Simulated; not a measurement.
# The cost of calculations on C7H7F2

C7H7F2 (SMILES CC1=CC=C(F)C[C+]1F) has 16 atoms, and is taken here with a charge of +1 and with spin multiplicity 1. A run at the CCSD(T)/def2-SVP level (161 basis functions) took 71 s, on 4 threads of an Arm Neoverse V1. Every run below took under five minutes.

Neighbour distances: C–F 1.30 Å, C–C 1.37 to 1.50 Å, C–H 1.09 to 1.11 Å. Single points, computed with an electronic-structure code. Each one ran with 4 threads of an Arm Neoverse V1.

| Method | Basis | Energy (hartree) | Correlation energy (hartree) | HOMO–LUMO gap (eV) | Wall time | Notes |
| --- | --- | --- | --- | --- | --- | --- |
| PBE0 | def2-SVPD (242 functions) | −469.51171 | – | 4.13 | 8.1 s | also forces |
| MP2 | def2-TZVPP (377 functions) | −469.51600 | −1.58225 | – | 14 s | 9 frozen orbitals |
| CCSD(T) | def2-SVP (161 functions) | −468.75676 | −1.37077 | – | 71 s | 9 frozen orbitals |

No ratio to PBE0/def2-SVPD is drawn for MP2/def2-TZVPP or CCSD(T)/def2-SVP, since the runs differ in settings.

Another geometry was used too. Neighbour distances: C–F 1.31 Å, C–C 1.37 to 1.49 Å, C–H 1.08 to 1.11 Å. Single point, run with an electronic-structure code. Settings: def2-SVP (161 functions); no search from other starts. r²SCAN-D4 took 2.7 s on 4 threads of an Arm Neoverse V1. Result: energy −469.75378 hartree.

The CCSD(T)/def2-SVP run was launched with `dft run input.yaml --threads 4 --pin off --max-ram 7830MiB --events-out events.jsonl --progress --plain --runs-dir runs`.

Times are wall-clock times, each measured once on a host shared with other jobs, which makes it rough. The times of the program are those of a development build of December 2026. Unless noted, its times include a search for a lower state from other starts. The results hold for the settings shown, and need not be converged.
